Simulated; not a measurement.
# How long does r²SCAN take for LaBr3?

The system is a periodic cell of composition LaBr3. A run at the r²SCAN level (8 atoms, 6×4×4 k mesh) took 27 s, on 4 threads of an Arm Neoverse V2, building on an earlier run. Every run below took under a minute.

Cell: 8 atoms, edges of 4.246, 7.840 and 9.364 Å, angles of 89.9°, 90° and 83.8°, 38.73 Å³ per atom. Single points, run with an electronic-structure code. Settings: no spin polarisation. Each one ran with 4 threads of an Arm Neoverse V2.
- PBE (plane waves to 420 eV with PAW; 4×2×2 mesh; also forces and stress): 2.8 s; gap 2.98 eV, pressure 0.0 GPa, largest force 0.006 eV/Å
- r²SCAN (plane waves to 500 eV with PAW; 6×4×4 mesh; started from an earlier run; also analysis of states): 27 s; gap 3.51 eV

No cost ratio is given, since the runs differ in settings.

The r²SCAN run was launched with `dft run input.yaml --threads 4 --pin off --max-ram 8192MiB --backend cpu --events-out ev --progress --plain --runs-dir out`.

Each time is the wall time of a single run on a shared host, where other jobs can slow it. The times of the program are those of a development build of December 2026. Gaps are read on the k mesh, which can miss the band edges. Results belong to these settings; their convergence is not shown here.
